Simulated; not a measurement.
# Li4Te2: results and run times by method

Li4Te2 has 6 atoms, and is taken here as neutral and with spin multiplicity 1. A run at the PBE0-D4/def2-TZVP level (156 basis functions) needed 0.80 s, on 4 threads of an AMD EPYC 9B45 (Zen 5), building on an earlier run. Every run below took under ten seconds.

Neighbour distances: Li–Te 2.54 to 2.73 Å. Single points, computed with an electronic-structure code. Settings: def2-TZVP (156 functions); no search from other starts; core potential; started from an earlier run. Hardware for each run: 4 threads of an AMD EPYC 9B45 (Zen 5).

| Method | Energy (hartree) | HOMO–LUMO gap (eV) | Wall time |
| --- | --- | --- | --- |
| PBE-D4 | −566.24237 | 0.87 | 0.65 s |
| r²SCAN-D4 | −566.54004 | 1.23 | 1.1 s |
| PBE0-D4 | −566.30014 | 1.96 | 0.80 s |

No ratio to PBE-D4 is drawn for r²SCAN-D4 or PBE0-D4, because of a start from an earlier run.

The PBE0-D4 run was launched with `dft run in.yaml --threads 4 --pin off --events-out ev --progress --plain --max-ram 3916MiB`.

Each time is the wall time of a single run on a shared host, where other jobs can slow it. The program was a development build of December 2026, and later builds may differ in speed. Results belong to these settings; their convergence is not shown here.
